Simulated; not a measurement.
# What r²SCAN and HSE06 cost for K32HF32

The system is a supercell of composition K32HF32 with a charge of +1 per cell. A run at the HSE06 level (65 atoms, 1×1×1 shifted k mesh) took 26 s, on one NVIDIA H100 GPU and 4 threads of an AMD EPYC 7R13 (Zen 3). Every run below took under a minute.

Cell: 65 atoms, edges of 10.612 Å, angles of 90°, 18.39 Å³ per atom. Single points with forces, populations and analysis of states, run with an electronic-structure code. Settings: a 1×1×1 shifted k mesh; no spin polarisation; symmetry off. Each run used one NVIDIA H100 GPU and 4 threads of an AMD EPYC 7R13 (Zen 3).

| Method | Basis | Gap (eV) | Largest force (eV/Å) | Wall time | Notes |
| --- | --- | --- | --- | --- | --- |
| r²SCAN | PAW, 500 eV | 7.22 | 0.171 | 5.7 s |  |
| HSE06 | PAW, 420 eV | 8.57 | 0.361 | 26 s | also fields on a grid |

No ratio is drawn from the two times, since the runs differ in settings.

The HSE06 run was launched with `dft run in.yaml --threads 4 --pin off --max-ram 42750MiB --runs-dir r --events-out ev --progress --plain --backend cuda --devices 0, --max-vram 37GiB`.

Each time is the wall time of a single run on a host shared with other jobs, which makes it rough. Other jobs may have used the GPU too. The times of the program are those of a development build of December 2026. Gaps lie between the cell's highest filled and lowest empty level on the k mesh. The results hold for the settings shown, and need not be converged.
